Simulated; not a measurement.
# C5H8OS2: results and run times by method

C5H8OS2 (SMILES CSC1CC(=O)CS1) has 16 atoms, and is taken here as neutral and with spin multiplicity 1. A run at the CCSD(T)/def2-SVP level (160 basis functions) finished in 43 s, on 4 threads of an Arm Neoverse V2.

Neighbour distances: C–S 1.81 to 1.85 Å, C–O 1.20 Å, C–C 1.53 to 1.54 Å, C–H 1.10 Å. Single points, computed with an electronic-structure code. Each one ran with 4 threads of an Arm Neoverse V2.

| Method | Basis | Energy (hartree) | Correlation energy (hartree) | Wall time | Notes |
| --- | --- | --- | --- | --- | --- |
| MP2 | def2-TZVPP (382 functions) | −1065.45212 | −1.41248 | 11 s | 16 frozen orbitals |
| CCSD(T) | def2-SVP (160 functions) | −1064.69616 | −1.24191 | 43 s | 16 frozen orbitals |

No ratio is drawn from the two times, since the runs differ in settings.

Another geometry was used too. Neighbour distances: C–S 1.81 to 1.85 Å, C–O 1.20 Å, C–C 1.51 to 1.52 Å, C–H 1.08 to 1.09 Å. Single point, run with an electronic-structure code. Settings: def2-SVP (160 functions); no search from other starts. r²SCAN-D4 took 2.5 s on 4 threads of an Arm Neoverse V2. Result: energy −1066.29345 hartree.

The CCSD(T)/def2-SVP run was launched with `dft run input.yaml --threads 4 --pin off --max-ram 7830MiB --events-out events.jsonl --progress --plain --runs-dir runs`.

Times are wall-clock times, each measured once on a shared host, where other jobs can slow it. The times of the program are those of a development build of December 2026. Unless noted, its times include a search for a lower state from other starts. The results hold for the settings shown, and need not be converged.
